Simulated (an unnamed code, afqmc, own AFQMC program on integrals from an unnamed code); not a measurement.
# What PBE and CCSD(T) cost for AlSO

AlSO has 3 atoms, and is taken here as neutral and with spin multiplicity 4, which need not be its ground state. A run at the CCSD(T)/def2-QZVPP level (197 basis functions) took 4.9 min in the unnamed code, on 4 threads of an Arm Neoverse V1.

Neighbour distances: S–O 1.60 Å, Al–O 1.72 Å. Single points, computed with the unnamed code. Settings: unrestricted.

| Method | Basis | Energy (hartree) | Correlation energy (hartree) | Wall time | Hardware | Notes |
| --- | --- | --- | --- | --- | --- | --- |
| PBE | cc-pVDZ (50 functions) | −715.32524 | – | 11 s | 1 thread, Intel Xeon Platinum 8581C (Emerald Rapids) |  |
| revPBE | cc-pVDZ (50 functions) | −715.56062 | – | 11 s | 1 thread, Intel Xeon Platinum 8581C (Emerald Rapids) |  |
| r²SCAN | cc-pVDZ (50 functions) | −715.61590 | – | 50 s | 1 thread, Arm Neoverse V1 |  |
| HF | cc-pVDZ (50 functions) | −714.21927 | – | 2.2 s | 1 thread, Intel Xeon Platinum 8581C (Emerald Rapids) |  |
| B3LYP | cc-pVDZ (50 functions) | −715.73522 | – | 12 s | 1 thread, Intel Xeon Platinum 8581C (Emerald Rapids) |  |
| CAM-B3LYP | cc-pVDZ (50 functions) | −715.68100 | – | 2.6 s | 1 thread, Intel Xeon Platinum 8581C (Emerald Rapids) |  |
| PBE0 | cc-pVDZ (50 functions) | −715.37004 | – | 12 s | 1 thread, Arm Neoverse V1 |  |
| B2PLYP | cc-pVDZ (50 functions) | −715.37708 | – | 3.7 s | 1 thread, Intel Xeon Platinum 8581C (Emerald Rapids) | 11 frozen orbitals |
| MP2 | def2-SVP (50 functions) | −714.25384 | −0.30486 | 2.6 s | 1 thread, Intel Xeon Platinum 8581C (Emerald Rapids) | 11 frozen orbitals |
| RPA@PBE | cc-pVDZ (50 functions) | −714.71575 | −0.56535 | 11 s | 1 thread, Intel Xeon Platinum 8581C (Emerald Rapids) | 11 frozen orbitals |
| CCSD(T) | cc-pVDZ (50 functions) | −714.55560 | −0.33633 | 14 s | 1 thread, Intel Xeon Platinum 8581C (Emerald Rapids) | 11 frozen orbitals; also forces |
| CCSD(T) | def2-TZVPP (115 functions) | −714.71894 | −0.46956 | 15 s | 1 × NVIDIA H100 + 2 threads, AMD EPYC 7R13 (Zen 3) | 11 frozen orbitals |
| CCSD(T) | def2-QZVPP (197 functions) | −714.77721 | −0.50379 | 4.9 min | 4 threads, Arm Neoverse V1 | 11 frozen orbitals |
| CCSDT(Q) | cc-pVDZ (50 functions) | −714.55860 | −0.33933 | 55 s | 1 thread, Intel Xeon Platinum 8581C (Emerald Rapids) | 11 frozen orbitals |

No ratio to PBE/cc-pVDZ is drawn for the higher levels, because of different hardware or settings or searches for a lower state. Some correlated runs don't start from the lowest Hartree–Fock determinant. CCSDT(Q)/cc-pVDZ lies 3.00 millihartree below CCSD(T)/cc-pVDZ.

The geometry is the same as above. Single point, computed with afqmc (an in-house AFQMC program). Settings: cc-pVDZ (50 functions); unrestricted; 15 correlated electrons; integrals made beforehand. AFQMC/CISD (phaseless, with the CISD trial state; statistical error 0.63 millihartree) result: energy −714.55504 hartree.

The CCSD(T)/def2-QZVPP run was launched with `dft run in.yaml --threads 4 --pin off --events-out ev --progress --plain --max-ram 9574MiB`.

Times are wall-clock times, each measured once on a host shared with other jobs, which makes it rough. Other jobs may have used the GPU too. The unnamed code was a development build of December 2026, and later builds may differ in speed. Unless noted, its times include a search for a lower state from other starts. The results hold for the settings shown, and need not be converged.
